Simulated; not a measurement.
# GaN2H5O at 3 levels of theory: results, times and hardware

GaN2H5O (SMILES N[NH][GaH][OH]) has 9 atoms, and is taken here as neutral and with spin multiplicity 1. A run at the CCSD(T)/def2-SVP level (99 basis functions) needed 7.5 s, on 2 threads of an Intel Xeon Platinum 8259CL (Cascade Lake). Every run below took under ten seconds.

Neighbour distances include: Ga–O 1.79 Å, Ga–N 1.81 Å, N–N 1.40 Å, Ga–H 1.55 Å. Single points, computed with an electronic-structure code. Hardware for each run: 2 threads of an Intel Xeon Platinum 8259CL (Cascade Lake).
- MP2 (def2-TZVPP, 211 functions; 12 frozen orbitals): 4.8 s; energy −2110.90409 hartree, correlation energy −0.90126 hartree
- CCSD(T) (def2-SVP, 99 functions; 12 frozen orbitals): 7.5 s; energy −2110.30857 hartree, correlation energy −0.78552 hartree

No cost ratio is given, since the runs differ in settings.

Another geometry was used too. Neighbour distances include: Ga–O 1.72 Å, Ga–N 1.92 Å, N–N 1.46 Å, Ga–H 1.53 Å. Single point, run with an electronic-structure code. Settings: def2-SVP (99 functions); no search from other starts. r²SCAN-D4 took 1.5 s on 2 threads of an Intel Xeon Platinum 8259CL (Cascade Lake). Result: energy −2112.06601 hartree, HOMO–LUMO gap 3.47 eV.

The CCSD(T)/def2-SVP run was launched with `dft run input.yaml --threads 2 --pin off --max-ram 5220MiB --events-out events.jsonl --progress --plain --runs-dir runs`.

Times are wall-clock times, each measured once on a shared host, where other jobs can slow it. The times of the program are those of a development build of December 2026. Unless noted, its times include a search for a lower state from other starts. Results belong to these settings; their convergence is not shown here.
